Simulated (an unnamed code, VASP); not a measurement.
# What r²SCAN cost for TlP3Te2

The system is a crystal of composition TlP3Te2. A relaxation of cell and atoms at the r²SCAN+rVV10 level (6 atoms, 6×6×6 k mesh) needed 38 min in VASP, with 1 MPI rank on an Intel Xeon.

Starting cell: 6 atoms, space group P6/mmm, edges of 6.866, 6.866 and 3.706 Å, angles of 90°, 90° and 120°, 25.22 Å³ per atom. Relaxation of cell and atoms, run with VASP 6.6.1. Settings: plane waves to 550 eV with PAW (P, Te, Tl_d); a 6×6×6 k mesh; no spin polarisation. r²SCAN+rVV10 took 38 min with 1 MPI rank on an Intel Xeon. Result: relaxed volume 25.86 Å³/atom, no gap.

The time of r²SCAN+rVV10 includes a first relaxation with PBE, which took 6.0 min.

Starting cell: 6 atoms, space group P6/mmm, edges of 7.438, 7.438 and 4.105 Å, angles of 90°, 90° and 120°, 32.78 Å³ per atom. Relaxation of cell and atoms, run with the unnamed code. Settings: plane waves to 420 eV with PAW; a 6×6×6 k mesh; no spin polarisation; PBEsol. Result: relaxed volume 25.22 Å³/atom, no gap.

Each step of the r²SCAN+rVV10 run was launched with `mpirun -np 1 vasp_std > vasp.out`.

Each time is the wall time of a single run on a shared host, where other jobs can slow it. Results belong to these settings; their convergence is not shown here.
